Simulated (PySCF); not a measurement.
C7H12: results and run times by method

C7H12 (SMILES C=CC=CCCC) has 19 atoms, and is taken here as neutral and with spin multiplicity 1. A TDDFT calculation at the PBE0/def2-SVPD level (236 basis functions) took 43 s in PySCF, on 1 thread of an Arm Neoverse V2.

Neighbour distances: C–C 1.33 to 1.53 Å, C–H 1.08 to 1.09 Å. TDDFT calculations with polarisability, run with PySCF 2.14.0 (with in-house routines). Settings: def2-SVPD (236 functions); density fitting. Each run used 1 thread of an Arm Neoverse V2.

Method  Lowest singlet excitation (eV)  HOMO–LUMO gap (eV)  Wall time  Notes
OPBE    5.74                            4.01                41 s       6 singlets and 2 triplets; Tamm–Dancoff
PBE0    5.70                            5.86                43 s       6 singlets and 2 triplets; also fields on a grid

No cost ratio is given, since the runs differ in settings.

Times are wall-clock times, each measured once on a host shared with other jobs, which makes it rough. The results hold for the settings shown, and need not be converged.
